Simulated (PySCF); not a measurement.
# How long does ωB97X take for C8H8?

C8H8 (SMILES C#CCC=C(C)C#C) has 16 atoms, and is taken here as neutral and with spin multiplicity 1. An NMR calculation at the ωB97X/pcSseg-1 level (176 basis functions) took 27 s in PySCF, on 1 thread of an Arm Neoverse V1. Every run below took under a minute.

Neighbour distances: C–C 1.20 to 1.50 Å, C–H 1.05 to 1.10 Å. NMR calculations, computed with PySCF 2.14.0 (with in-house routines). Settings: pcSseg-1 (176 functions); density fitting. Each one ran with 1 thread of an Arm Neoverse V1.

| Method | Mean C shielding (ppm) | Mean H shielding (ppm) | HOMO–LUMO gap (eV) | Wall time | Notes |
| --- | --- | --- | --- | --- | --- |
| KT3 | 111.0 | 28.64 | 4.10 | 28 s | continuum solvent, dimethylsulfoxide; also field gradients and fields on a grid |
| ωB97X | 107.9 | 28.81 | 10.36 | 27 s | continuum solvent, tetrahydrofuran |

No ratio is drawn from the two times, since the runs differ in settings.

Each time is the wall time of a single run on a host shared with other jobs, which makes it rough. Results belong to these settings; their convergence is not shown here.
